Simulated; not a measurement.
What r²SCAN and CCSD(T) cost for C5H5NO3

C5H5NO3 (SMILES COc1ncoc1C=O) has 14 atoms, and is taken here as neutral and with spin multiplicity 1. A run at the CCSD(T)/def2-SVP level (151 basis functions) took 3.6 min, on 2 threads of an Intel Xeon at 2.5 GHz (Skylake/Cascade Lake). Every run below took under five minutes.

Neighbour distances: C–O 1.22 to 1.43 Å, C–N 1.31 to 1.37 Å, C–C 1.40 to 1.45 Å, C–H 1.10 to 1.13 Å. Single points, computed with an electronic-structure code. Each one ran with 2 threads of an Intel Xeon at 2.5 GHz (Skylake/Cascade Lake).

Method   Basis                       Energy (hartree)  Correlation energy (hartree)  Wall time  Notes
MP2      def2-TZVPP (349 functions)  −473.10464        −1.67782                      70 s       9 frozen orbitals
CCSD(T)  def2-SVP (151 functions)    −472.32011        −1.44433                      3.6 min    9 frozen orbitals

No cost ratio is given, since the runs differ in settings.

Another geometry was used too. Neighbour distances: C–O 1.21 to 1.42 Å, C–N 1.30 to 1.36 Å, C–C 1.40 to 1.44 Å, C–H 1.07 to 1.11 Å. Single point, run with an electronic-structure code. Settings: def2-SVP (151 functions); no search from other starts. r²SCAN-D4 took 8.1 s on 2 threads of an Intel Xeon at 2.5 GHz (Skylake/Cascade Lake). Result: energy −473.32503 hartree, HOMO–LUMO gap 3.50 eV.

The CCSD(T)/def2-SVP run was launched with:
    dft run input.yaml --threads 2 --pin off --max-ram 5220MiB --events-out events.jsonl --progress --plain --runs-dir runs

Each time is the wall time of a single run on a shared host, where other jobs can slow it. The times of the program are those of a development build of December 2026. Unless noted, its times include a search for a lower state from other starts. Results belong to these settings; their convergence is not shown here.
